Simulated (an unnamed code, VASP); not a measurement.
# What PBE0 cost for HgI

The system is a periodic cell of composition HgI. A run at the PBE0 level (4 atoms, 3×3×2 k mesh) needed 13 min in VASP, with 1 MPI rank on an Intel Xeon Platinum 8488C (Sapphire Rapids).

Starting cell: 16 atoms, space group P1, edges of 14.316, 7.183 and 8.878 Å, angles of 89.7°, 90.8° and 146.2°, 31.71 Å³ per atom. Relaxation of cell and atoms, run with the unnamed code. Settings: plane waves to 420 eV with PAW; a 2×4×2 k mesh; no spin polarisation; PBEsol. Result: relaxed volume 32.25 Å³/atom, no gap.

Another cell: 4 atoms, space group Cmcm, edges of 4.530, 6.792 and 5.194 Å, angles of 90°, 90° and 70.5°, 37.66 Å³ per atom. Single point with forces and stress, computed with VASP 6.6.1. Settings: plane waves to 400 eV with PAW (Hg, I); a 3×3×2 k mesh; no spin polarisation. PBE0 took 13 min with 1 MPI rank on an Intel Xeon Platinum 8488C (Sapphire Rapids). Result: no gap, pressure −3.2 GPa, largest force 0.295 eV/Å.

The time of PBE0 includes a first step with PBE, which took 18 s.

Each step of the PBE0 run was launched with `mpirun -np 1 vasp_std > vasp.out`.

Each time is the wall time of a single run on a host shared with other jobs, which makes it rough. The 3×3×2 mesh is coarse, and a denser one would cost more. The results hold for the settings shown, and need not be converged.
